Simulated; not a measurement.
# What PBE and PBE0 cost for Ga4H2O7

Ga4H2O7 has 13 atoms, and is taken here with a charge of +1 and with spin multiplicity 2. A run at the PBE0-D4/def2-SVP level (236 basis functions) took 28 s, on 4 threads of an Arm Neoverse V2, building on an earlier run.

Neighbour distances include: Ga–Ga 2.64 to 2.96 Å, Ga–O 1.76 to 2.22 Å, O–O 1.31 Å, Ga–H 1.54 Å. Single points, run with an electronic-structure code. Settings: def2-SVP (236 functions); unrestricted; no search from other starts; started from an earlier run. Hardware for each run: 4 threads of an Arm Neoverse V2.

| Method | Energy (hartree) | Wall time |
| --- | --- | --- |
| PBE-D4 | −8224.03789 | 11 s |
| PBE0-D4 | −8224.14587 | 28 s |

No cost ratio is given, because of a start from an earlier run.

The PBE0-D4 run was launched with `dft run in.yaml --threads 4 --pin off --events-out ev --progress --plain --max-ram 6963MiB`.

Each time is the wall time of a single run on a shared host, where other jobs can slow it. The program was a development build of December 2026, and later builds may differ in speed. The results hold for the settings shown, and need not be converged.
